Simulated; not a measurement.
# Timings for CuSnSiH: r²SCAN, CCSD(T) and more

CuSnSiH has 4 atoms, and is taken here as neutral and with spin multiplicity 1. A run at the CCSD(T)/def2-TZVP level (138 basis functions) took 2.4 min, on 1 thread of an Arm Neoverse V1. Every run below took under five minutes.

Neighbour distances: Cu–Sn 2.66 Å, Sn–Si 2.60 Å, Cu–Si 2.32 Å, Si–H 1.65 Å. Single points, computed with an electronic-structure code. Settings: core potential. Each run used 1 thread of an Arm Neoverse V1.
- PBE0 (def2-TZVPD, 156 functions; also forces): 12 s; energy −2144.55654 hartree, HOMO–LUMO gap 2.81 eV, dipole 2.45 D
- CCSD(T) (def2-TZVP, 138 functions; 14 frozen orbitals): 2.4 min; energy −2142.82690 hartree, correlation energy −1.06387 hartree

No ratio is drawn from the two times, since the runs differ in settings.

Another geometry was used too. Neighbour distances: Cu–Sn 2.51 Å, Sn–Si 2.34 Å, Cu–Si 2.53 Å, Si–H 1.47 Å. Single point, run with an electronic-structure code. Settings: def2-SVP (80 functions); no search from other starts; core potential. r²SCAN-D4 took 5.4 s on 1 thread of an Arm Neoverse V1. Result: energy −2144.60357 hartree.

The CCSD(T)/def2-TZVP run was launched with `dft run input.yaml --threads 1 --pin off --max-ram 2610MiB --events-out events.jsonl --progress --plain --runs-dir runs`.

Each time is the wall time of a single run on a host shared with other jobs, which makes it rough. The program was a development build of December 2026, and later builds may differ in speed. Unless noted, its times include a search for a lower state from other starts. Results belong to these settings; their convergence is not shown here.
